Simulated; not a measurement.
# What HF and r²SCAN cost for C6H4OS

C6H4OS (SMILES C#Cc1occc1S) has 12 atoms, and is taken here as neutral and with spin multiplicity 1. A run at the r²SCAN-D4/def2-SVP level (136 basis functions) took 0.84 s, on 4 threads of an Intel Xeon 6975P-C (Granite Rapids). Every run below took under ten seconds.

Neighbour distances include: C–S 1.75 Å, C–O 1.34 to 1.36 Å, C–C 1.20 to 1.42 Å, S–H 1.33 Å. Single points, run with an electronic-structure code. Each run used 4 threads of an Intel Xeon 6975P-C (Granite Rapids).

| Method | Basis | Energy (hartree) | Wall time | Notes |
| --- | --- | --- | --- | --- |
| r²SCAN-D4 | def2-SVP (136 functions) | −703.81533 | 0.84 s | no search from other starts |
| HF | STO-3G (48 functions) | −693.65928 | 0.14 s |  |

No cost ratio is given, since the runs differ in settings.

The r²SCAN-D4/def2-SVP run was launched with `dft run input.yaml --threads 4 --pin off --max-ram 7830MiB --events-out events.jsonl --progress --plain --runs-dir runs`.

Times are wall-clock times, each measured once on a shared host, where other jobs can slow it. The program was a development build of December 2026, and later builds may differ in speed. Unless noted, its times include a search for a lower state from other starts. The results hold for the settings shown, and need not be converged.
